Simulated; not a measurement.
# How long does PBE0 take for BN2H6Cl?

BN2H6Cl has 10 atoms, and is taken here as neutral and with spin multiplicity 1. A geometry optimisation at the PBE0-D4/6-31G* level (76 basis functions) needed 77 s, on 1 thread of an Arm Neoverse V1. Every run below took under five minutes.

Neighbour distances at the start: B–Cl 1.79 Å, B–N 1.40 to 1.48 Å, N–H 1.01 Å, H–H 0.71 Å. No bond of normal length joins BN2H4Cl and H2, which come within 2.27 Å. Geometry optimisation, run with an electronic-structure code. Settings: 6-31G* (76 functions). PBE0-D4 took 77 s on 1 thread of an Arm Neoverse V1. Result: energy −597.92735 hartree, dipole 3.13 D.

Neighbour distances at the start: B–Cl 1.84 Å, B–N 1.41 Å, N–H 1.01 to 1.02 Å, H–H 0.71 Å. No bond of normal length joins BN2H4Cl and H2, which come within 2.40 Å. Geometry optimisation, computed with an electronic-structure code. Settings: 6-31G* (76 functions). PBE took 59 s on 1 thread of an Arm Neoverse V2. Result: energy −597.86407 hartree, dipole 3.24 D.

The PBE0-D4 run was launched with `dft run input.yaml --threads 1 --pin off --max-ram 2048MiB --backend cpu --events-out ev --progress --plain --runs-dir out`.

Each time is the wall time of a single run on a host shared with other jobs, which makes it rough. The program was a development build of December 2026, and later builds may differ in speed. Unless noted, its times include a search for a lower state from other starts. Results belong to these settings; their convergence is not shown here.
